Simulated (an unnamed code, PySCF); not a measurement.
# Timings for Si2N2H8: PBE, CCSD(T) and more

Si2N2H8 has 12 atoms, and is taken here as neutral and with spin multiplicity 1. A run at the CCSD(T)/def2-TZVPP level (258 basis functions) finished in 2.0 min in the unnamed code, on 4 threads of an Arm Neoverse V2.

Neighbour distances: Si–Si 2.35 Å, Si–N 1.65 to 1.87 Å, Si–H 1.49 to 1.50 Å, N–H 1.00 to 1.19 Å. The geometry comes from a search for a transition state. Single points, computed with the unnamed code. Each one ran with 4 threads of an Arm Neoverse V2.

| Method | Basis | Energy (hartree) | Correlation energy (hartree) | HOMO–LUMO gap (eV) | Wall time | Notes |
| --- | --- | --- | --- | --- | --- | --- |
| LDA | def2-TZVPP (258 functions) | −690.08391 | – | – | 1.1 s |  |
| PBE-D4 | def2-TZVPP (258 functions) | −692.91568 | – | – | 1.9 s |  |
| B97M-V | def2-TZVPP (258 functions) | −693.17683 | – | – | 8.5 s |  |
| r²SCAN-D4 | def2-TZVPP (258 functions) | −693.23245 | – | – | 3.6 s |  |
| HF | STO-3G (36 functions) | −683.22431 | – | – | 0.10 s |  |
| B3LYP-D4 | def2-TZVPP (258 functions) | −693.40936 | – | – | 2.4 s |  |
| PBE0-D4 | def2-TZVPP (258 functions) | −692.97736 | – | 5.62 | 2.6 s |  |
| ωB97M-V | def2-TZVPP (258 functions) | −693.24057 | – | – | 7.5 s |  |
| PBE-QIDH | def2-TZVPP (258 functions) | −692.78292 | – | – | 5.5 s | 12 frozen orbitals |
| MP2 | def2-QZVPP (494 functions) | −692.23121 | −0.75877 | – | 23 s | 12 frozen orbitals |
| RPA@PBE | def2-TZVPP (258 functions) | −692.60518 | −1.21581 | – | 4.8 s | 12 frozen orbitals |
| CCSD(T) | def2-TZVPP (258 functions) | −692.23328 | −0.78503 | – | 2.0 min | 12 frozen orbitals |

With matching settings and hardware, PBE-QIDH/def2-TZVPP took about 3.0 times as long as PBE-D4/def2-TZVPP, RPA@PBE/def2-TZVPP about 2.6 times and CCSD(T)/def2-TZVPP about 64 times. No ratio to PBE-D4/def2-TZVPP is drawn for MP2/def2-QZVPP, since the runs differ in settings.

Another geometry was used too. Neighbour distances: Si–Si 2.35 Å, Si–N 1.71 to 1.72 Å, Si–H 1.49 to 1.50 Å, N–H 1.01 Å. Single points, run with PySCF 2.14.0. Hardware for each run: 1 thread of an Intel Xeon at 2.7 GHz.

| Method | Basis | Energy (hartree) | Correlation energy (hartree) | HOMO–LUMO gap (eV) | Dipole (D) | Notes |
| --- | --- | --- | --- | --- | --- | --- |
| r²SCAN | 6-31G* (80 functions) | −693.17473 | – | 5.89 | 1.39 | also forces |
| HF | def2-SVP (104 functions) | −691.20107 | – | 13.69 | 1.17 | also forces |
| B3LYP | 6-31G* (80 functions) | −693.33822 | – | 6.98 | 1.32 | also forces |
| MP2 | 6-311G** (136 functions) | −692.09112 | −0.57291 | – | – | 12 frozen orbitals; also forces |
| CCSD | def2-SVP (104 functions) | −691.80380 | −0.60273 | – | – | 12 frozen orbitals |

No ratio to r²SCAN/6-31G* is drawn for B3LYP/6-31G*, MP2/6-311G** or CCSD/def2-SVP, because of different settings or possibly different loads on the hosts.

The CCSD(T)/def2-TZVPP run was launched with `dft run in.yaml --threads 4 --pin off --events-out ev --progress --plain --max-ram 9574MiB`.

Times are wall-clock times, each measured once on a host shared with other jobs, which makes it rough. The times of the unnamed code are those of a development build of December 2026. Unless noted, its times include a search for a lower state from other starts. The results hold for the settings shown, and need not be converged.
